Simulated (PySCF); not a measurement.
# The cost of calculations on BSi2H5SeCl2

BSi2H5SeCl2 (SMILES [SiH3][Se][SiH2]B(Cl)Cl) has 11 atoms, and is taken here as neutral and with spin multiplicity 1. An NMR calculation at the PBE0/pcSseg-1 level (179 basis functions) needed 71 s in PySCF, on 1 thread of an Arm Neoverse N1.

Neighbour distances: Si–Se 2.30 Å, B–Cl 1.71 to 1.72 Å, B–Si 1.98 Å, Si–H 1.45 to 1.47 Å. NMR calculation with field gradients, a triplet excitation and fields on a grid, computed with PySCF 2.14.0 (with in-house routines). Settings: pcSseg-1 (179 functions); density fitting. PBE0 took 71 s on 1 thread of an Arm Neoverse N1. Result: mean H shielding 26.97 ppm, HOMO–LUMO gap 4.48 eV.

Another geometry was used too. Neighbour distances: Si–Se 2.29 to 2.30 Å, B–Cl 1.75 Å, B–Si 2.01 Å, Si–H 1.49 Å. TDDFT calculation with polarisability, run with PySCF 2.14.0 (with in-house routines). Settings: def2-SVPD (203 functions); density fitting; continuum solvent, dimethylsulfoxide. CAM-B3LYP (6 singlets) took 36 s on 1 thread of an Arm Neoverse V1. Result: lowest singlet excitation 4.06 eV, HOMO–LUMO gap 7.06 eV.

Times are wall-clock times, each measured once on a host shared with other jobs, which makes it rough. Results belong to these settings; their convergence is not shown here.
